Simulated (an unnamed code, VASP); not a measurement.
The cost of calculations on HfS2

The system is a sheet of composition HfS2. A run at the HSE06 level (3 atoms, 6×6×1 k mesh) took 11 min in VASP, with 1 MPI rank on an Intel Xeon Platinum 8559C (Emerald Rapids).

Cell: 3 atoms, edges of 3.618, 3.618 and 18.911 Å, angles of 90°, 90° and 120°. Single points with forces and stress, run with VASP 6.6.1. Settings: plane waves to 400 eV with PAW (Hf_pv, S).

Method   k mesh   Gap (eV)  Largest force (eV/Å)  Wall time  Hardware                                                Notes
PBE+SOC  12×12×1  –         0.010                 3.9 min    1 MPI rank, AMD EPYC 9R14 (Zen 4)                       noncollinear spin; also populations
HSE06    6×6×1    2.01      0.259                 11 min     1 MPI rank, Intel Xeon Platinum 8559C (Emerald Rapids)  no spin polarisation
PBE0     6×6×1    2.71      0.258                 11 min     1 MPI rank, Intel Xeon Platinum 8559C (Emerald Rapids)  no spin polarisation

No ratio to PBE+SOC is drawn for HSE06 or PBE0, since the runs differ in hardware and settings. The times of HSE06 and PBE0 include a first step with PBE, which took 17 s and 17 s.

Another structure of this composition: 3 atoms, edges of 3.652, 3.652 and 29.874 Å, angles of 90°, 90° and 120°. Single points with forces and stress, computed with the unnamed code. Settings: no spin polarisation. Each one ran with 1 thread of an Arm Neoverse V2.

Method  Basis        k mesh   Gap (eV)  Largest force (eV/Å)  Notes
PBE     PAW, 420 eV  6×6×1    1.30      0.011
r²SCAN  PAW, 500 eV  12×12×1  1.65      0.201                 also bands on a path, DOS, Bader charges, populations and fields on a grid

Each step of the HSE06 run was launched with:
    mpirun -np 1 vasp_std > vasp.out

Each time is the wall time of a single run on a shared host, where other jobs can slow it. Gaps are read on the k mesh, which can miss the band edges. Results belong to these settings; their convergence is not shown here.
